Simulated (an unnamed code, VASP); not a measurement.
# What PBE and G₀W₀@PBE cost for Sr2TeO

The system is a crystal of composition Sr2TeO. A run at the G₀W₀@PBE level (4 atoms, 4×4×4 k mesh) took 41 min in VASP, with 1 MPI rank on an Intel Xeon.

Cell: 4 atoms, space group P4/mmm, edges of 4.356, 4.356 and 6.172 Å, angles of 90°, 29.28 Å³ per atom. Single points, computed with VASP 6.6.1. Settings: no spin polarisation.

| Method | Basis | k mesh | Gap (eV) | Pressure (GPa) | Wall time | Hardware | Notes |
| --- | --- | --- | --- | --- | --- | --- | --- |
| PBE | PAW (O, Sr_sv, Te), 520 eV | 4×4×4 | 1.45 | 0.7 | 77 s | 1 MPI rank, AMD EPYC 7R13 (Zen 3) | also forces and stress |
| r²SCAN | PAW (O, Sr_sv, Te), 520 eV | 4×4×4 | 1.82 | 0.2 | 6.1 min | 1 MPI rank, AMD EPYC 7R13 (Zen 3) | also forces and stress |
| HSE06 | PAW (O, Sr_sv, Te), 520 eV | 4×4×4 | 2.44 | −0.1 | 72 min | 1 MPI rank, AMD EPYC (Zen 5) | also forces and stress |
| PBE0 | PAW (O, Sr_sv, Te), 520 eV | 4×4×4 | 3.16 | −0.2 | 1.7 h | 1 MPI rank, AMD EPYC (Zen 5) | also forces, stress and fields on a grid |
| G₀W₀@PBE | PAW (O_GW, Sr_sv_GW, Te_GW), 500 eV | 4×4×4 | 2.16 | – | 41 min | 1 MPI rank, Intel Xeon | 206 bands; screening to 80 eV; PRECFOCK = Fast |
| G₀W₀@PBEsol | PAW (O_GW, Sr_sv_GW, Te_GW), 500 eV | 2×2×2 | 2.14 | – | 7.2 min | 1 MPI rank, Intel Xeon | 46 bands; screening to 200 eV; PRECFOCK = Fast |
| G₀W₀@r²SCAN | PAW (O_GW, Sr_sv_GW, Te_GW), 500 eV | 2×2×2 | 2.15 | – | 9.5 min | 1 MPI rank, Intel Xeon | 322 bands; screening to 60 eV; PRECFOCK = Fast |

No ratio to PBE is drawn for the higher levels, because of different hardware or settings or possibly different loads on the hosts. From PBE to HSE06 the gap goes from 1.45 to 2.44 eV. The 2.16 eV of G₀W₀@PBE is a quasiparticle gap; its starting point has 1.46 eV. The times of r²SCAN, HSE06 and PBE0 include a first step with PBE, which took 68 s, 34 s and 31 s. Of the 9.5 min for G₀W₀@r²SCAN, the GW step itself took 1.9 min.

The cell is the same as above. Single points, run with the unnamed code. Settings: no spin polarisation.

| Method | Basis | k mesh | Gap (eV) | Pressure (GPa) | Notes |
| --- | --- | --- | --- | --- | --- |
| PBE | PAW, 420 eV | 6×6×4 | 1.47 | 0.5 | also forces, stress and bands on a path |
| r²SCAN | PAW, 500 eV | 6×6×4 | 1.84 | 0.0 | also forces and stress |
| PBE0 | PAW, 420 eV | 4×4×4 | 3.15 | −0.2 | also forces, stress and bands on a path |
| G₀W₀@PBE | PAW, 420 eV | 4×4×2 | 2.31 | – | 809 empty bands; screening to 210 eV; contour deformation |

No ratio to PBE is drawn for r²SCAN, PBE0 or G₀W₀@PBE, since the runs differ in hardware or settings. The 2.31 eV of G₀W₀@PBE is a quasiparticle gap; its starting point has 1.47 eV.

Starting cell: 4 atoms, space group P4/mmm, edges of 4.372, 4.372 and 6.199 Å, angles of 90°, 29.62 Å³ per atom. Relaxation of cell and atoms, computed with VASP 6.6.1. Settings: plane waves to 600 eV with PAW (O, Sr_sv, Te); a 6×6×4 k mesh; no spin polarisation. r²SCAN took 13 min with 1 MPI rank on an AMD EPYC 7R13 (Zen 3). Result: relaxed volume 29.35 Å³/atom, gap 1.82 eV.

The time of r²SCAN includes a first step with PBE, which took 50 s.

Each step of the G₀W₀@PBE (VASP) run was launched with `mpirun -np 1 vasp_std > vasp.out`.

Each time is the wall time of a single run on a host shared with other jobs, which makes it rough. Gaps are read on the k mesh, which can miss the band edges. The 2×2×2 mesh is coarse, and a denser one would cost more. The results hold for the settings shown, and need not be converged.
